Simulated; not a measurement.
# C7H7O at 7 levels of theory: results, times and hardware

C7H7O (SMILES [CH2]c1ccc(O)cc1) has 15 atoms, and is taken here as neutral and with spin multiplicity 2. A run at the B2PLYP/def2-TZVPP level took 40 s, on 4 threads of an Arm Neoverse N1.

Neighbour distances: C–O 1.35 Å, C–C 1.37 to 1.42 Å, O–H 0.96 Å, C–H 1.08 to 1.09 Å. Single points, run with an electronic-structure code. Settings: def2-TZVPP; unrestricted. Hardware for each run: 4 threads of an Arm Neoverse N1.

| Method | Energy (hartree) | Wall time | Notes |
| --- | --- | --- | --- |
| LDA | −343.23498 | 6.8 s |  |
| PBE-D4 | −345.85269 | 13 s |  |
| r²SCAN-D4 | −346.08362 | 28 s |  |
| B3LYP-D4 | −346.30145 | 23 s |  |
| PBE0-D4 | −345.87696 | 23 s |  |
| ωB97M-V | −346.13233 | 59 s |  |
| B2PLYP | −345.97549 | 40 s | 8 frozen orbitals |

No ratio to PBE-D4 is drawn for the higher levels, because of searches for a lower state.

The B2PLYP run was launched with `dft run input.yaml --threads 4 --pin off --max-ram 10240MiB --backend cpu --events-out ev --progress --plain --runs-dir out`.

Times are wall-clock times, each measured once on a host shared with other jobs, which makes it rough. The times of the program are those of a development build of December 2026. Unless noted, its times include a search for a lower state from other starts. The results hold for the settings shown, and need not be converged.
